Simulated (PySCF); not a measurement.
# How long does PBE0 take for Si2P2NH9?

Si2P2NH9 (SMILES [SiH3]N[SiH](P)P) has 14 atoms, and is taken here as neutral and with spin multiplicity 1. A TDDFT calculation at the PBE0/def2-SVPD level (188 basis functions) took 20 s in PySCF, on 1 thread of an Intel Xeon Platinum 8488C (Sapphire Rapids). Every run below took under a minute.

Neighbour distances include: Si–P 2.25 Å, Si–N 1.73 to 1.74 Å, P–H 1.38 to 1.39 Å, Si–H 1.46 to 1.48 Å. TDDFT calculation with polarisability, run with PySCF 2.14.0 (with in-house routines). Settings: def2-SVPD (188 functions); density fitting. PBE0 (6 singlets and 2 triplets) took 20 s on 1 thread of an Intel Xeon Platinum 8488C (Sapphire Rapids). Result: lowest singlet excitation 5.55 eV, HOMO–LUMO gap 6.79 eV.

Neighbour distances include: Si–P 2.25 Å, Si–N 1.73 to 1.74 Å, P–H 1.38 to 1.39 Å, Si–H 1.46 to 1.48 Å. NMR calculation, computed with PySCF 2.14.0 (with in-house routines). Settings: pcSseg-1 (158 functions); density fitting. revPBE took 37 s on 1 thread of an Arm Neoverse N1. Result: mean H shielding 28.86 ppm, HOMO–LUMO gap 4.91 eV.

Times are wall-clock times, each measured once on a host shared with other jobs, which makes it rough. Results belong to these settings; their convergence is not shown here.
